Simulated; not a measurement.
How long does CCSD(T) take for C6H3FN2?

C6H3FN2 (SMILES N#Cc1cc(F)ccn1) has 12 atoms, and is taken here as neutral and with spin multiplicity 1. A run at the CCSD(T)/def2-SVP level (141 basis functions) finished in 39 s, on 2 threads of an Intel Xeon Platinum 8488C (Sapphire Rapids).

Neighbour distances: C–F 1.32 Å, C–N 1.16 to 1.33 Å, C–C 1.39 to 1.44 Å, C–H 1.09 to 1.10 Å. Single points, computed with an electronic-structure code. Each one ran with 2 threads of an Intel Xeon Platinum 8488C (Sapphire Rapids).

Method   Basis                       Energy (hartree)  Correlation energy (hartree)  Wall time  Notes
MP2      def2-TZVPP (321 functions)  −438.98011        −1.54202                      17 s       9 frozen orbitals
CCSD(T)  def2-SVP (141 functions)    −438.26418        −1.33224                      39 s       9 frozen orbitals

No cost ratio is given, since the runs differ in settings.

Another geometry was used too. Neighbour distances: C–F 1.34 Å, C–N 1.14 to 1.33 Å, C–C 1.38 to 1.42 Å, C–H 1.08 Å. Single point, computed with an electronic-structure code. Settings: def2-SVP (141 functions); no search from other starts. r²SCAN-D4 took 2.7 s on 2 threads of an Intel Xeon Platinum 8488C (Sapphire Rapids). Result: energy −439.19664 hartree, HOMO–LUMO gap 4.24 eV.

The CCSD(T)/def2-SVP run was launched with:
    dft run input.yaml --threads 2 --pin off --max-ram 5220MiB --events-out events.jsonl --progress --plain --runs-dir runs

Times are wall-clock times, each measured once on a host shared with other jobs, which makes it rough. The times of the program are those of a development build of December 2026. Unless noted, its times include a search for a lower state from other starts. Results belong to these settings; their convergence is not shown here.
